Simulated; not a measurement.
# What PBE and CCSDT(Q) cost for CHGaP

CHGaP has 4 atoms, and is taken here with a charge of +1 and with spin multiplicity 5, which need not be its ground state. A run at the CCSDT(Q)/cc-pVTZ level (121 basis functions) needed 51 s, on one NVIDIA H100 GPU and 2 threads of an AMD EPYC 7R13 (Zen 3). Every run below took under a minute.

Neighbour distances: Ga–P 2.36 Å, Ga–C 1.99 Å, C–P 1.78 Å, C–H 1.09 Å. Single points, run with an electronic-structure code. Settings: cc-pVTZ (121 functions); unrestricted.

| Method | Energy (hartree) | Correlation energy (hartree) | Wall time | Hardware | Notes |
| --- | --- | --- | --- | --- | --- |
| LDA | −2299.84040 | – | 5.5 s | 1 × NVIDIA H100 + 2 threads, AMD EPYC 7R13 (Zen 3) |  |
| PBE | −2304.00479 | – | 3.6 s | 1 × NVIDIA H100 + 2 threads, AMD EPYC 7R13 (Zen 3) |  |
| r²SCAN | −2304.44866 | – | 4.6 s | 1 × NVIDIA H100 + 2 threads, AMD EPYC 7R13 (Zen 3) | also forces |
| HF | −2302.11505 | – | 5.5 s | 1 thread, AMD EPYC 7R13 (Zen 3) |  |
| B3LYP | −2304.56918 | – | 3.0 s | 1 × NVIDIA H100 + 2 threads, AMD EPYC 7R13 (Zen 3) |  |
| PBE0 | −2304.07875 | – | 3.9 s | 1 × NVIDIA H100 + 2 threads, AMD EPYC 7R13 (Zen 3) | also forces |
| ωB97M-V | −2304.36184 | – | 5.0 s | 1 × NVIDIA H100 + 2 threads, AMD EPYC 7R13 (Zen 3) | also forces |
| B2PLYP | −2303.93312 | – | 5.5 s | 1 × NVIDIA H100 + 2 threads, AMD EPYC 7R13 (Zen 3) | 20 frozen orbitals |
| RPA@PBE | −2302.57859 | −0.50604 | 6.5 s | 1 × NVIDIA H100 + 2 threads, AMD EPYC 7R13 (Zen 3) | 20 frozen orbitals |
| CCSD(T) | −2302.42579 | −0.31070 | 45 s | 1 × NVIDIA H100 + 2 threads, AMD EPYC 7R13 (Zen 3) | 20 frozen orbitals; also forces |
| CCSDT(Q) | −2302.42847 | −0.31338 | 51 s | 1 × NVIDIA H100 + 2 threads, AMD EPYC 7R13 (Zen 3) | 20 frozen orbitals |

No ratio to PBE is drawn for the higher levels, because of different settings or searches for a lower state. CCSDT(Q) lies 2.68 millihartree below CCSD(T).

The CCSDT(Q) run was launched with `dft run in.yaml --threads 2 --pin off --events-out ev --progress --plain --max-ram 24576MiB --backend cuda --devices 0, --max-vram 18GiB`.

Each time is the wall time of a single run on a host shared with other jobs, which makes it rough. Other jobs may have used the GPU too. The program was a development build of December 2026, and later builds may differ in speed. Unless noted, its times include a search for a lower state from other starts. Results belong to these settings; their convergence is not shown here.
